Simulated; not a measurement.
# SnSi2O: results and run times by method

SnSi2O (SMILES [O]=[Sn]=[Si]=[Si]) has 4 atoms, and is taken here as neutral and with spin multiplicity 3, which need not be its ground state. A run at the r²SCAN-D4/def2-SVP level (76 basis functions) needed 15 s, on 1 thread of an Arm Neoverse V2. Every run below took under a minute.

Neighbour distances: Sn–Si 2.76 Å, Sn–O 1.82 Å, Si–Si 2.21 Å. Single points, run with an electronic-structure code. Settings: unrestricted. Each one ran with 1 thread of an Arm Neoverse V2.

| Method | Basis | Energy (hartree) | Wall time | Notes |
| --- | --- | --- | --- | --- |
| r²SCAN-D4 | def2-SVP (76 functions) | −868.11483 | 15 s | no search from other starts; core potential |
| HF | STO-3G (50 functions) | −6608.14979 | 18 s |  |

No cost ratio is given, since the runs differ in settings. ⟨S²⟩ of the unrestricted determinant reaches 3.05, against 2.00 for a pure spin state.

The r²SCAN-D4/def2-SVP run was launched with `dft run input.yaml --threads 1 --pin off --max-ram 2610MiB --events-out events.jsonl --progress --plain --runs-dir runs`.

Each time is the wall time of a single run on a host shared with other jobs, which makes it rough. The program was a development build of December 2026, and later builds may differ in speed. Unless noted, its times include a search for a lower state from other starts. Results belong to these settings; their convergence is not shown here.
